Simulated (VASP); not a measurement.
# The cost of calculations on Mo7Cu

The system is a crystal of composition Mo7Cu. A run at the r²SCAN level (8 atoms, 6×6×6 k mesh) took 14 min in VASP, with 1 MPI rank on an Intel Xeon (Emerald Rapids).

Cell: 8 atoms, space group Pm-3, edges of 4.983 Å, angles of 90°, 15.47 Å³ per atom. Single points with forces and stress, computed with VASP 6.6.1. Settings: a 6×6×6 k mesh; no spin polarisation.

| Method | Basis | Gap (eV) | Pressure (GPa) | Largest force (eV/Å) | Wall time | Hardware |
| --- | --- | --- | --- | --- | --- | --- |
| PBE | PAW (Cu, Mo_sv), 600 eV | none | 0.4 | 0.003 | 3.4 min | 1 MPI rank, Intel Xeon |
| r²SCAN | PAW (Cu, Mo_sv), 660 eV | none | −2.3 | 0.042 | 14 min | 1 MPI rank, Intel Xeon (Emerald Rapids) |

No cost ratio is given, since the runs differ in hardware and settings. The time of r²SCAN includes a first step with PBE, which took 3.7 min.

Each step of the r²SCAN run was launched with `mpirun -np 1 vasp_std > vasp.out`.

Each time is the wall time of a single run on a shared host, where other jobs can slow it. The results hold for the settings shown, and need not be converged.
